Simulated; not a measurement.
# How long does CCSD(T) take for CH5FOSn?

CH5FOSn (SMILES O[CH](F)[SnH3]) has 9 atoms, and is taken here as neutral and with spin multiplicity 1. A run at the CCSD(T)/def2-TZVPP level (213 basis functions) took 1.7 min, on 4 threads of an Arm Neoverse V2.

Neighbour distances include: Sn–C 2.19 Å, C–F 1.39 Å, C–O 1.37 Å, Sn–H 1.70 to 1.71 Å. Single points, run with an electronic-structure code. Settings: core potential. Hardware for each run: 4 threads of an Arm Neoverse V2.

| Method | Basis | Energy (hartree) | Correlation energy (hartree) | HOMO–LUMO gap (eV) | Dipole (D) | Wall time | Notes |
| --- | --- | --- | --- | --- | --- | --- | --- |
| BLYP-D4 | def2-TZVPP (213 functions) | −430.44576 | – | 5.46 | – | 1.6 s |  |
| revPBE-D4 | def2-TZVPP (213 functions) | −430.52439 | – | 5.53 | – | 1.4 s |  |
| B97M-V | def2-TZVPP (213 functions) | −430.47574 | – | 5.96 | – | 6.5 s |  |
| r²SCAN-D4 | def2-TZVPP (213 functions) | −430.51069 | – | 6.16 | 1.31 | 3.3 s | also forces |
| BHLYP-D4 | def2-TZVPP (213 functions) | −430.36422 | – | 9.46 | – | 2.0 s |  |
| HSE06-D4 | def2-TZVPP (213 functions) | −430.30508 | – | 6.81 | – | 2.1 s |  |
| PBE0-D4 | def2-TZVPP (213 functions) | −430.31705 | – | 7.56 | – | 1.9 s |  |
| PBE-QIDH | def2-TZVPP (213 functions) | −430.08718 | – | – | – | 3.8 s | 7 frozen orbitals |
| MP2 | def2-QZVPP (403 functions) | −429.75293 | −1.26530 | – | – | 12 s | 7 frozen orbitals |
| RPA@PBE | def2-TZVPP (213 functions) | −429.94227 | −1.52775 | – | – | 4.1 s | 7 frozen orbitals |
| CCSD(T) | def2-TZVPP (213 functions) | −429.52642 | −1.05028 | – | – | 1.7 min | 7 frozen orbitals |

At the same numerical settings on the same kind of machine, PBE-QIDH/def2-TZVPP took about 2.5 times as long as BLYP-D4/def2-TZVPP, RPA@PBE/def2-TZVPP about 2.6 times and CCSD(T)/def2-TZVPP about 67 times. No ratio to BLYP-D4/def2-TZVPP is drawn for r²SCAN-D4/def2-TZVPP or MP2/def2-QZVPP, since the runs differ in settings.

The CCSD(T)/def2-TZVPP run was launched with `dft run in.yaml --threads 4 --pin off --events-out ev --progress --plain --max-ram 10444MiB`.

Times are wall-clock times, each measured once on a host shared with other jobs, which makes it rough. The times of the program are those of a development build of December 2026. Unless noted, its times include a search for a lower state from other starts. Results belong to these settings; their convergence is not shown here.
